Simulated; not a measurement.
# Timings for InGa5: PBE, B2PLYP and more

InGa5 has 6 atoms, and is taken here with a charge of +1 and with spin multiplicity 2. A run at the B2PLYP/def2-SVP level (186 basis functions) took 32 s, on 4 threads of an Arm Neoverse V2, building on an earlier run. Every run below took under a minute.

Neighbour distances: In–Ga 2.80 Å, Ga–Ga 2.52 to 2.57 Å. Single points, computed with an electronic-structure code. Settings: def2-SVP (186 functions); unrestricted; no search from other starts; core potential. Hardware for each run: 4 threads of an Arm Neoverse V2.
- PBE-D4 (started from an earlier run): 8.5 s; energy −9811.62661 hartree
- PBE0-D4: 28 s; energy −9811.78406 hartree
- B2PLYP (49 frozen orbitals; started from an earlier run): 32 s; energy −9810.91606 hartree

No ratio to PBE-D4 is drawn for PBE0-D4 or B2PLYP, because of different settings or a start from an earlier run.

The B2PLYP run was launched with `dft run in.yaml --threads 4 --pin off --events-out ev --progress --plain --max-ram 4787MiB`.

Times are wall-clock times, each measured once on a shared host, where other jobs can slow it. The program was a development build of December 2026, and later builds may differ in speed. The results hold for the settings shown, and need not be converged.
